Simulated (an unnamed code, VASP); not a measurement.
# What HSE06 cost for Cu2HgGeSe4

The system is a crystal of composition Cu2HgGeSe4. A run at the HSE06 level (8 atoms, 2×2×2 k mesh) needed 27 min in VASP, with 1 MPI rank on an AMD EPYC 7R13 (Zen 3).

Starting cell: 8 atoms, space group I-42m, edges of 6.846 Å, angles of 130.4°, 130.4° and 72.8°, 22.74 Å³ per atom. Relaxation of cell and atoms, computed with VASP 6.6.1. Settings: plane waves to 660 eV with PAW (Cu, Ge_d, Hg, Se); a 6×6×6 k mesh; no spin polarisation. r²SCAN+rVV10 took 3.9 h with 1 MPI rank on an Intel Xeon (Emerald Rapids). Result: relaxed volume 22.95 Å³/atom, gap 0.03 eV.

The time of r²SCAN+rVV10 includes a first relaxation with PBE, which took 43 min.

Starting cell: 8 atoms, space group I-42m, edges of 6.891 Å, angles of 131.8°, 131.8° and 70.5°, 22.26 Å³ per atom. Relaxation of cell and atoms, run with the unnamed code. Settings: plane waves to 420 eV with PAW; a 6×6×6 k mesh; no spin polarisation; PBEsol. Result: relaxed volume 22.74 Å³/atom, no gap.

Another cell: 8 atoms, space group I-42m, edges of 5.672, 5.672 and 6.852 Å, angles of 65.5°, 65.5° and 90°, 22.34 Å³ per atom. Single point with forces and stress, computed with VASP 6.6.1. Settings: plane waves to 520 eV with PAW (Cu, Ge_d, Hg, Se); a 2×2×2 k mesh; no spin polarisation. HSE06 took 27 min with 1 MPI rank on an AMD EPYC 7R13 (Zen 3). Result: gap 0.41 eV, pressure 3.0 GPa, largest force 1.249 eV/Å.

The forces show that the atoms are well away from equilibrium. The time of HSE06 includes a first step with PBE, which took 52 s. A busy host probably lengthened the run of HSE06.

Each step of the HSE06 run was launched with `mpirun -np 1 vasp_std > vasp.out`.

Each time is the wall time of a single run on a host shared with other jobs, which makes it rough. Gaps are read on the k mesh, which can miss the band edges. Results belong to these settings; their convergence is not shown here.
